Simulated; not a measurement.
What LDA and CCSD(T) cost for CH6BOSbSi

CH6BOSbSi (SMILES CO[B]1[SiH2][SbH]1) has 11 atoms, and is taken here as neutral and with spin multiplicity 1. A run at the CCSD(T)/def2-TZVPP level (269 basis functions) needed 5.7 min, on 4 threads of an Arm Neoverse V2. Every run below took under ten minutes.

Neighbour distances include: Si–Sb 2.59 Å, B–Sb 2.29 Å, B–Si 1.97 Å, C–O 1.42 Å. Single points, run with an electronic-structure code. Settings: core potential. Hardware for each run: 4 threads of an Arm Neoverse V2.

Method      Basis                       Energy (hartree)  Correlation energy (hartree)  HOMO–LUMO gap (eV)  Dipole (D)  Wall time  Notes
LDA         def2-TZVPP (269 functions)  −668.86202        –                             2.71                –           1.6 s
revPBE-D4   def2-TZVPP (269 functions)  −671.56503        –                             2.77                –           2.9 s
B97M-V      def2-TZVPP (269 functions)  −671.50675        –                             3.10                –           13 s
r²SCAN-D4   def2-TZVPP (269 functions)  −671.58386        –                             3.10                2.66        6.5 s      also forces
HSE06-D4    def2-TZVPP (269 functions)  −671.30384        –                             3.80                –           4.3 s
PBE0-D4     def2-TZVPP (269 functions)  −671.32028        –                             4.56                –           3.9 s
r²SCANh-D4  def2-TZVPP (269 functions)  −671.56242        –                             3.76                –           6.5 s
PBE-QIDH    def2-TZVPP (269 functions)  −671.00213        –                             –                   –           8.5 s      12 frozen orbitals
MP2         def2-QZVPP (503 functions)  −670.43072        −1.26558                      –                   –           31 s       12 frozen orbitals
RPA@PBE     def2-TZVPP (269 functions)  −670.63055        −1.54920                      –                   –           8.0 s      12 frozen orbitals
CCSD(T)     def2-TZVPP (269 functions)  −670.19940        −1.05103                      –                   –           5.7 min    12 frozen orbitals

At the same numerical settings on the same kind of machine, PBE-QIDH/def2-TZVPP took about 5.5 times as long as LDA/def2-TZVPP, RPA@PBE/def2-TZVPP about 5.2 times and CCSD(T)/def2-TZVPP about 220 times. No ratio to LDA/def2-TZVPP is drawn for r²SCAN-D4/def2-TZVPP or MP2/def2-QZVPP, since the runs differ in settings.

The CCSD(T)/def2-TZVPP run was launched with:
    dft run in.yaml --threads 4 --pin off --events-out ev --progress --plain --max-ram 10444MiB

Times are wall-clock times, each measured once on a host shared with other jobs, which makes it rough. The times of the program are those of a development build of December 2026. Unless noted, its times include a search for a lower state from other starts. Results belong to these settings; their convergence is not shown here.
